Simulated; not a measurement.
# How long does CCSD(T) take for C4H2F4?

C4H2F4 (SMILES C=C(F)C(F)=C(F)F) has 10 atoms, and is taken here as neutral and with spin multiplicity 1. A run at the CCSD(T)/def2-TZVPP level (276 basis functions) finished in 5.9 min, on 8 threads of an Arm Neoverse V1. Every run below took under ten minutes.

Neighbour distances: C–F 1.30 to 1.34 Å, C–C 1.32 to 1.45 Å, C–H 1.08 Å. Single points, run with an electronic-structure code. Each one ran with 8 threads of an Arm Neoverse V1.

| Method | Basis | Energy (hartree) | Correlation energy (hartree) | HOMO–LUMO gap (eV) | Dipole (D) | Wall time | Notes |
| --- | --- | --- | --- | --- | --- | --- | --- |
| LDA | def2-TZVPP (276 functions) | −549.25469 | – | 3.89 | – | 1.0 s |  |
| revPBE-D4 | def2-TZVPP (276 functions) | −553.01688 | – | 3.96 | – | 1.5 s |  |
| B97M-V | def2-TZVPP (276 functions) | −553.03106 | – | 4.41 | – | 7.0 s |  |
| r²SCAN-D4 | def2-TZVPP (276 functions) | −552.92067 | – | 4.28 | 0.64 | 3.7 s | also forces |
| HF | cc-pVTZ (268 functions) | −550.52050 | – | – | – | 1.5 s |  |
| CAM-B3LYP-D4 | def2-TZVPP (276 functions) | −553.00419 | – | 8.35 | – | 2.6 s |  |
| HSE06-D4 | def2-TZVPP (276 functions) | −552.58823 | – | 5.21 | – | 2.5 s |  |
| PBE0-D4 | def2-TZVPP (276 functions) | −552.61229 | – | 5.98 | – | 2.3 s |  |
| PBE-QIDH | def2-TZVPP (276 functions) | −552.52369 | – | – | – | 5.5 s | 8 frozen orbitals |
| MP2 | def2-QZVPP (516 functions) | −552.30999 | −1.73731 | – | – | 21 s | 8 frozen orbitals |
| RPA@PBE | def2-TZVPP (276 functions) | −552.88496 | −2.43447 | – | – | 6.0 s | 8 frozen orbitals |
| CCSD(T) | def2-TZVPP (276 functions) | −552.22950 | −1.68054 | – | – | 5.9 min | 8 frozen orbitals |

On like hardware and at like settings, PBE-QIDH/def2-TZVPP took about 5.5 times as long as LDA/def2-TZVPP, RPA@PBE/def2-TZVPP about 6.0 times and CCSD(T)/def2-TZVPP about 350 times. No ratio to LDA/def2-TZVPP is drawn for r²SCAN-D4/def2-TZVPP or MP2/def2-QZVPP, since the runs differ in settings.

The CCSD(T)/def2-TZVPP run was launched with `dft run in.yaml --threads 8 --pin off --events-out ev --progress --plain --max-ram 18278MiB`.

Each time is the wall time of a single run on a host shared with other jobs, which makes it rough. The program was a development build of December 2026, and later builds may differ in speed. Unless noted, its times include a search for a lower state from other starts. The results hold for the settings shown, and need not be converged.
